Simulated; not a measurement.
# The cost of calculations on CuN2H3

CuN2H3 has 6 atoms, and is taken here as neutral and with spin multiplicity 1. A run at the r²SCAN-D4/def2-SVP level (74 basis functions) needed 5.7 s, on 1 thread of an AMD EPYC (Zen 3). Every run below took under ten seconds.

Neighbour distances: Cu–N 1.77 Å, N–N 1.15 Å, Cu–H 1.58 Å, N–H 1.03 Å. Single points, computed with an electronic-structure code. Each one ran with 1 thread of an AMD EPYC (Zen 3).

| Method | Basis | Energy (hartree) | Wall time | Notes |
| --- | --- | --- | --- | --- |
| r²SCAN-D4 | def2-SVP (74 functions) | −1751.30320 | 5.7 s | no search from other starts |
| HF | STO-3G (31 functions) | −1729.38741 | 4.8 s |  |

No cost ratio is given, since the runs differ in settings. A busy host probably lengthened the run of HF/STO-3G.

The r²SCAN-D4/def2-SVP run was launched with `dft run input.yaml --threads 1 --pin off --max-ram 2610MiB --events-out events.jsonl --progress --plain --runs-dir runs`.

Times are wall-clock times, each measured once on a shared host, where other jobs can slow it. The times of the program are those of a development build of December 2026. Unless noted, its times include a search for a lower state from other starts. Results belong to these settings; their convergence is not shown here.
